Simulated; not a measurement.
GdSF at 3 levels of theory: results, times and hardware

The system is a crystal of composition GdSF. A run at the HSE06 level (6 atoms, 4×4×4 k mesh) finished in 87 s, on 4 threads of an Arm Neoverse V1, building on an earlier run. Every run below took under five minutes.

Cell: 6 atoms, space group P4/nmm, edges of 3.854, 3.854 and 6.932 Å, angles of 90°, 17.16 Å³ per atom. Single points with forces, stress and populations, computed with an electronic-structure code. Settings: plane waves to 420 eV with PAW. Each one ran with 4 threads of an Arm Neoverse V1.

Method  k mesh  Gap (eV)  Pressure (GPa)  Largest force (eV/Å)  Net moment (μB)  Wall time  Notes
PBE+U   6×6×4   none      −0.6            0.103                 –                12 s       U = 6 eV on Gd; no spin polarisation
HSE06   4×4×4   1.93      −1.9            0.099                 14.00            87 s       spin-polarised; started from an earlier run; also fields on a grid

No ratio is drawn from the two times, since the runs differ in settings.

Starting cell: 6 atoms, space group P4/nmm, edges of 3.825, 3.825 and 6.870 Å, angles of 90°, 16.75 Å³ per atom. Relaxation at fixed volume, run with an electronic-structure code. Further output: populations. Settings: plane waves to 500 eV with PAW; a 6×6×4 k mesh; spin-polarised; started from an earlier run. r²SCAN+U (U = 4 eV on Gd) took 25 s on 8 threads of an Arm Neoverse V2. Result: gap 1.39 eV, net moment 14.00 μB.

The HSE06 run was launched with:
    dft run input.yaml --threads 4 --pin off --max-ram 8192MiB --backend cpu --events-out ev --progress --plain --runs-dir out

Each time is the wall time of a single run on a shared host, where other jobs can slow it. The times of the program are those of a development build of December 2026. With spin, its times can include a search for a lower state. Gaps are read on the k mesh, which can miss the band edges. Results belong to these settings; their convergence is not shown here.
